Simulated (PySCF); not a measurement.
# C6H7O at 2 levels of theory: results, times and hardware

C6H7O (SMILES C#CC(C#[O+])CC) has 14 atoms, and is taken here with a charge of +1 and with spin multiplicity 1. A TDDFT calculation at the PBE0/def2-SVPD level (199 basis functions) needed 33 s in PySCF, on 1 thread of an Intel Xeon at 2.7 GHz. Every run below took under a minute.

Neighbour distances: C–O 1.12 Å, C–C 1.20 to 1.57 Å, C–H 1.05 to 1.10 Å. TDDFT calculations with polarisability, computed with PySCF 2.14.0 (with in-house routines). Settings: density fitting.

| Method | Basis | Lowest singlet excitation (eV) | HOMO–LUMO gap (eV) | Wall time | Hardware | Notes |
| --- | --- | --- | --- | --- | --- | --- |
| HCTH407 | cc-pVDZ (133 functions) | 3.75 | 3.67 | 25 s | 1 thread, Arm Neoverse V1 | 1 singlet; Tamm–Dancoff; continuum solvent, chloroform |
| PBE0 | def2-SVPD (199 functions) | 4.31 | 5.65 | 33 s | 1 thread, Intel Xeon at 2.7 GHz | 6 singlets and 2 triplets |

No cost ratio is given, since the runs differ in hardware and settings.

Each time is the wall time of a single run on a shared host, where other jobs can slow it. The results hold for the settings shown, and need not be converged.
